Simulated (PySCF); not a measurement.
# What BLYP and PBE0 cost for C6H3Cl3

C6H3Cl3 (SMILES C#CC1C=C1C(Cl)(Cl)Cl) has 12 atoms, and is taken here as neutral and with spin multiplicity 1. An NMR calculation at the PBE0/pcSseg-1 level (189 basis functions) took 49 s in PySCF, on 1 thread of an Arm Neoverse N1. Every run below took under five minutes.

Neighbour distances: C–Cl 1.78 to 1.79 Å, C–C 1.20 to 1.51 Å, C–H 1.05 to 1.09 Å. NMR calculations, computed with PySCF 2.14.0 (with in-house routines). Settings: density fitting. Each one ran with 1 thread of an Arm Neoverse N1.

| Method | Basis | Mean C shielding (ppm) | Mean H shielding (ppm) | HOMO–LUMO gap (eV) | Wall time | Notes |
| --- | --- | --- | --- | --- | --- | --- |
| BLYP | 3-21G (99 functions) | 123.4 | 29.30 | 4.01 | 14 s | continuum solvent, cyclohexane |
| CAM-B3LYP | pcSseg-1 (189 functions) | 93.4 | 28.09 | 8.59 | 63 s |  |
| PBE0 | pcSseg-1 (189 functions) | 95.9 | 27.97 | 6.10 | 49 s | also field gradients |

No ratio to BLYP/3-21G is drawn for CAM-B3LYP/pcSseg-1 or PBE0/pcSseg-1, since the runs differ in settings.

Times are wall-clock times, each measured once on a shared host, where other jobs can slow it. Results belong to these settings; their convergence is not shown here.
